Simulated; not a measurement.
# The cost of calculations on CH6N2O2

CH6N2O2 (SMILES NC(N)(O)O) has 11 atoms, and is taken here as neutral and with spin multiplicity 1. A run at the CCSD(T)/def2-TZVPP level (239 basis functions) finished in 2.4 min, on 4 threads of an Arm Neoverse V2. Every run below took under five minutes.

Neighbour distances: C–O 1.40 Å, C–N 1.44 Å, O–H 0.96 Å, N–H 1.01 Å. Single points, run with an electronic-structure code. Each one ran with 4 threads of an Arm Neoverse V2.

| Method | Basis | Energy (hartree) | Correlation energy (hartree) | HOMO–LUMO gap (eV) | Dipole (D) | Wall time | Notes |
| --- | --- | --- | --- | --- | --- | --- | --- |
| BLYP-D4 | def2-TZVPP (239 functions) | −301.74542 | – | 5.58 | – | 1.8 s |  |
| revPBE-D4 | def2-TZVPP (239 functions) | −301.74088 | – | 5.74 | – | 1.6 s |  |
| B97M-V | def2-TZVPP (239 functions) | −301.74682 | – | 6.44 | – | 6.5 s |  |
| r²SCAN-D4 | def2-TZVPP (239 functions) | −301.65926 | – | 6.81 | 2.18 | 3.6 s | also forces |
| HSE06-D4 | def2-TZVPP (239 functions) | −301.47465 | – | 7.41 | – | 2.2 s |  |
| PBE0-D4 | def2-TZVPP (239 functions) | −301.48956 | – | 8.19 | – | 2.0 s |  |
| ωB97X-V | def2-TZVPP (239 functions) | −301.71837 | – | 12.58 | – | 6.0 s |  |
| B2PLYP | def2-TZVPP (239 functions) | −301.59515 | – | – | – | 4.3 s | 5 frozen orbitals |
| MP2 | def2-QZVPP (465 functions) | −301.29994 | −1.15929 | – | – | 19 s | 5 frozen orbitals |
| RPA@PBE | def2-TZVPP (239 functions) | −301.73899 | −1.66624 | – | – | 4.5 s | 5 frozen orbitals |
| CCSD(T) | def2-TZVPP (239 functions) | −301.26757 | −1.14094 | – | – | 2.4 min | 5 frozen orbitals |

At the same numerical settings on the same kind of machine, B2PLYP/def2-TZVPP took about 2.5 times as long as BLYP-D4/def2-TZVPP, RPA@PBE/def2-TZVPP about 2.5 times and CCSD(T)/def2-TZVPP about 81 times. No ratio to BLYP-D4/def2-TZVPP is drawn for r²SCAN-D4/def2-TZVPP or MP2/def2-QZVPP, since the runs differ in settings.

The CCSD(T)/def2-TZVPP run was launched with `dft run in.yaml --threads 4 --pin off --events-out ev --progress --plain --max-ram 10444MiB`.

Each time is the wall time of a single run on a host shared with other jobs, which makes it rough. The times of the program are those of a development build of December 2026. Unless noted, its times include a search for a lower state from other starts. The results hold for the settings shown, and need not be converged.
